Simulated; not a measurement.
# How long does CCSD(T) take for C4H7ClOSi2?

C4H7ClOSi2 (SMILES [SiH3][SiH](Cl)c1ccco1) has 15 atoms, and is taken here as neutral and with spin multiplicity 1. A run at the CCSD(T)/def2-SVP level (159 basis functions) finished in 52 s, on 4 threads of an Arm Neoverse V1. Every run below took under a minute.

Neighbour distances include: Si–Cl 2.09 Å, Si–Si 2.34 Å, Si–C 1.86 Å, C–O 1.35 to 1.37 Å. Single points, run with an electronic-structure code. Hardware for each run: 4 threads of an Arm Neoverse V1.

| Method | Basis | Energy (hartree) | Correlation energy (hartree) | Wall time | Notes |
| --- | --- | --- | --- | --- | --- |
| MP2 | def2-TZVPP (379 functions) | −1269.21363 | −1.29417 | 18 s | 20 frozen orbitals |
| CCSD(T) | def2-SVP (159 functions) | −1268.43216 | −1.13718 | 52 s | 20 frozen orbitals |

No cost ratio is given, since the runs differ in settings.

Another geometry was used too. Neighbour distances include: Si–Cl 2.04 Å, Si–Si 2.32 Å, Si–C 1.87 Å, C–O 1.34 to 1.36 Å. Single point, run with an electronic-structure code. Settings: def2-SVP (159 functions); no search from other starts. r²SCAN-D4 took 2.7 s on 4 threads of an Arm Neoverse V1. Result: energy −1270.36365 hartree.

The CCSD(T)/def2-SVP run was launched with `dft run input.yaml --threads 4 --pin off --max-ram 7830MiB --events-out events.jsonl --progress --plain --runs-dir runs`.

Times are wall-clock times, each measured once on a host shared with other jobs, which makes it rough. The times of the program are those of a development build of December 2026. Unless noted, its times include a search for a lower state from other starts. The results hold for the settings shown, and need not be converged.
